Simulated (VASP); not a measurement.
# Timings for Si2BiTe5: PBE and r²SCAN

The system is a crystal of composition Si2BiTe5. A run at the r²SCAN level (8 atoms, 6×6×6 k mesh) took 21 min in VASP, with 1 MPI rank on an AMD EPYC (Zen 5).

Cell: 8 atoms, space group I4/m, edges of 7.279 Å, angles of 101°, 101° and 128.2°, 34.07 Å³ per atom. Single points with forces and stress, run with VASP 6.6.1. Settings: a 6×6×6 k mesh; no spin polarisation. Each one ran with 1 MPI rank on an AMD EPYC (Zen 5).

| Method | Basis | Gap (eV) | Pressure (GPa) | Largest force (eV/Å) | Wall time |
| --- | --- | --- | --- | --- | --- |
| PBE | PAW (Bi_d, Si, Te), 500 eV | none | 0.0 | 0.027 | 5.3 min |
| r²SCAN | PAW (Bi_d, Si, Te), 550 eV | none | −0.8 | 0.236 | 21 min |

No ratio is drawn from the two times, since the runs differ in settings. The time of r²SCAN includes a first step with PBE, which took 4.7 min.

Each step of the r²SCAN run was launched with `mpirun -np 1 vasp_std > vasp.out`.

Each time is the wall time of a single run on a shared host, where other jobs can slow it. Results belong to these settings; their convergence is not shown here.
